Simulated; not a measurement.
# What LC-ωPBE and MP2 cost for C3H7I

C3H7I has 11 atoms, and is taken here with a charge of −1 and with spin multiplicity 2. A run at the MP2/def2-TZVPPD level (289 basis functions) took 56 s, on 4 threads of an Arm Neoverse V2. Every run below took under a minute.

Neighbour distances: C–I 2.15 Å, C–C 1.51 to 1.52 Å, C–H 1.09 Å. Single point with forces, computed with an electronic-structure code. Settings: def2-TZVPP (241 functions); unrestricted; no search from other starts; core potential. LC-ωPBE took 1.9 s on 4 threads of an AMD EPYC 9R45 (Zen 5). Result: energy −416.21358 hartree.

Another geometry was used too. Neighbour distances: C–I 2.15 Å, C–C 1.51 to 1.52 Å, C–H 1.09 to 1.10 Å. Single point, computed with an electronic-structure code. Settings: def2-TZVPPD (289 functions); unrestricted; core potential. MP2 (7 frozen orbitals) took 56 s on 4 threads of an Arm Neoverse V2. Result: energy −415.39295 hartree, correlation energy −1.04955 hartree.

The MP2/def2-TZVPPD run was launched with `dft run input.yaml --threads 4 --pin off --max-ram 10800MiB --backend cpu --events-out ev --progress --plain --runs-dir out`.

Each time is the wall time of a single run on a host shared with other jobs, which makes it rough. The program was a development build of December 2026, and later builds may differ in speed. Unless noted, its times include a search for a lower state from other starts. Results belong to these settings; their convergence is not shown here.
